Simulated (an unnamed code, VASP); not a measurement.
# Timings for Lu3InN: PBE, HSE06 and more

The system is a crystal of composition Lu3InN. A run at the HSE06 level (5 atoms, 6×6×6 k mesh) needed 1.7 min in the unnamed code, on 4 threads of an Arm Neoverse V2.

Cell: 5 atoms, space group Pm-3m, edges of 4.687 Å, angles of 90°, 20.59 Å³ per atom. Single points with forces and stress, computed with the unnamed code. Settings: plane waves to 420 eV with PAW; no spin polarisation.

| Method | k mesh | Gap (eV) | Pressure (GPa) | Wall time | Hardware |
| --- | --- | --- | --- | --- | --- |
| PBE | 6×6×6 | none | 0.0 | 3.1 s | 4 threads, Arm Neoverse V1 |
| PBEsol | 4×4×4 | none | −4.2 | 1.1 s | 8 threads, Arm Neoverse V1 |
| HSE06 | 6×6×6 | none | −0.2 | 1.7 min | 4 threads, Arm Neoverse V2 |

No ratio to PBE is drawn for HSE06, since the runs differ in hardware.

Another cell: 5 atoms, space group Pm-3m, edges of 4.438 Å, angles of 90°, 17.48 Å³ per atom. Single point, run with VASP 6.6.1. Settings: plane waves to 520 eV with PAW (In_d, Lu, N); a 7×7×7 k mesh; no spin polarisation. r²SCAN result: no gap, pressure 21.4 GPa.

The HSE06 run was launched with `dft run input.yaml --threads 4 --pin off --max-ram 8192MiB --backend cpu --events-out ev --progress --plain --runs-dir out`.

Times are wall-clock times, each measured once on a host shared with other jobs, which makes it rough. The unnamed code was a development build of December 2026, and later builds may differ in speed. The results hold for the settings shown, and need not be converged.
